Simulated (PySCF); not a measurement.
# How long does PBE0 take for C11H7FO?

C11H7FO (SMILES O=C(F)c1cccc2ccccc12) has 20 atoms, and is taken here as neutral and with spin multiplicity 1. An NMR calculation at the PBE0/pcSseg-1 level (256 basis functions) finished in 53 s in PySCF, on 1 thread of an Arm Neoverse V2. Every run below took under five minutes.

Neighbour distances: C–F 1.35 Å, C–O 1.19 Å, C–C 1.37 to 1.48 Å, C–H 1.09 Å. NMR calculations, computed with PySCF 2.14.0 (with in-house routines). Settings: pcSseg-1 (256 functions); density fitting.

| Method | Mean C shielding (ppm) | Mean H shielding (ppm) | HOMO–LUMO gap (eV) | Wall time | Hardware | Notes |
| --- | --- | --- | --- | --- | --- | --- |
| PBE | 45.1 | 22.97 | 2.97 | 87 s | 1 thread, Arm Neoverse V1 |  |
| PBE0 | 46.8 | 22.71 | 4.57 | 53 s | 1 thread, Arm Neoverse V2 | continuum solvent, chloroform |
| WP04 | 34.5 | 23.36 | 3.64 | 56 s | 1 thread, Arm Neoverse V2 | continuum solvent, chloroform |
| ωB97X-D | 45.8 | 22.82 | 7.84 | 70 s | 1 thread, Arm Neoverse V2 | continuum solvent, chloroform |

No ratio to PBE is drawn for PBE0, WP04 or ωB97X-D, since the runs differ in hardware and settings.

Times are wall-clock times, each measured once on a host shared with other jobs, which makes it rough. Results belong to these settings; their convergence is not shown here.
